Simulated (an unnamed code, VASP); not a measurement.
# As: results and run times by method

The system is a crystal of composition As. A relaxation of cell and atoms at the r²SCAN level (1 atom, 16×16×16 k mesh) finished in 78 s in VASP, with 1 MPI rank on an Intel Xeon Platinum 8488C (Sapphire Rapids).

Starting cell: 1 atom, space group Fm-3m, edges of 3.006 Å, angles of 60°, 19.21 Å³ per atom. Relaxation of cell and atoms, computed with VASP 6.6.1. Settings: plane waves to 550 eV with PAW (As); a 16×16×16 k mesh; no spin polarisation. r²SCAN took 78 s with 1 MPI rank on an Intel Xeon Platinum 8488C (Sapphire Rapids). Result: relaxed volume 19.05 Å³/atom, no gap.

The time of r²SCAN includes a first relaxation with PBE, which took 13 s.

Starting cell: 1 atom, space group Fm-3m, edges of 2.946 Å, angles of 60°, 18.08 Å³ per atom. Relaxation of cell and atoms, computed with the unnamed code. Further output: DOS, Bader charges, populations and fields on a grid. Settings: plane waves to 420 eV with PAW; a 14×14×14 k mesh; no spin polarisation; started from an earlier run. PBE result: relaxed volume 19.31 Å³/atom, no gap.

Each step of the r²SCAN run was launched with `mpirun -np 1 vasp_std > vasp.out`.

Times are wall-clock times, each measured once on a host shared with other jobs, which makes it rough. The unnamed code was a development build of December 2026. The results hold for the settings shown, and need not be converged.
